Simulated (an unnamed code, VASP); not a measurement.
What r²SCAN cost for SrTeS4

The system is a crystal of composition SrTeS4. A relaxation of cell and atoms at the r²SCAN+rVV10 level (6 atoms, 6×6×4 k mesh) took 29 min in VASP, with 1 MPI rank on an Intel Xeon.

Starting cell: 6 atoms, space group P4/mmm, edges of 4.378, 4.378 and 7.445 Å, angles of 90°, 23.78 Å³ per atom. Relaxation of cell and atoms, run with VASP 6.6.1. Settings: plane waves to 550 eV with PAW (S, Sr_sv, Te); a 6×6×4 k mesh; no spin polarisation. r²SCAN+rVV10 took 29 min with 1 MPI rank on an Intel Xeon. Result: relaxed volume 24.39 Å³/atom, no gap.

The time of r²SCAN+rVV10 includes a first relaxation with PBE, which took 6.6 min.

Starting cell: 6 atoms, space group P1, edges of 4.369, 4.370 and 7.280 Å, angles of 90.8°, 91.2° and 88.4°, 23.15 Å³ per atom. Relaxation of cell and atoms, computed with the unnamed code. Settings: plane waves to 420 eV with PAW; a 4×4×2 k mesh; no spin polarisation; PBEsol. Result: relaxed volume 23.69 Å³/atom, no gap.

Each step of the r²SCAN+rVV10 run was launched with:
    mpirun -np 1 vasp_std > vasp.out

Each time is the wall time of a single run on a shared host, where other jobs can slow it. The unnamed code was a development build of December 2026. Results belong to these settings; their convergence is not shown here.
